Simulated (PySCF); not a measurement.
# How long does B3LYP take for C2H9FGeSi?

C2H9FGeSi (SMILES C[CH](F)[GeH2][SiH3]) has 14 atoms, and is taken here as neutral and with spin multiplicity 1. An NMR calculation at the B3LYP/pcSseg-1 level (161 basis functions) finished in 18 s in PySCF, on 1 thread of an Arm Neoverse V2. Every run below took under a minute.

Neighbour distances include: Ge–Si 2.38 Å, Ge–C 1.99 Å, C–F 1.39 Å, C–C 1.51 Å. NMR calculations, run with PySCF 2.14.0 (with in-house routines). Settings: pcSseg-1 (161 functions); density fitting. Each run used 1 thread of an Arm Neoverse V2.
- BLYP: 22 s; mean C shielding 117.2 ppm, mean H shielding 28.14 ppm, HOMO–LUMO gap 6.16 eV
- PBE: 22 s; mean C shielding 123.2 ppm, mean H shielding 27.94 ppm, HOMO–LUMO gap 6.14 eV
- B3LYP: 18 s; mean C shielding 123.6 ppm, mean H shielding 28.22 ppm, HOMO–LUMO gap 7.82 eV
- BHandHLYP: 17 s; mean C shielding 131.7 ppm, mean H shielding 28.36 ppm, HOMO–LUMO gap 10.21 eV
- PBE0: 17 s; mean C shielding 130.5 ppm, mean H shielding 28.08 ppm, HOMO–LUMO gap 8.22 eV

At the same numerical settings on the same kind of machine, PBE0 took about 0.77 times as long as PBE. A ratio under one can come from fewer iterations or a quieter host.

Times are wall-clock times, each measured once on a shared host, where other jobs can slow it. The results hold for the settings shown, and need not be converged.
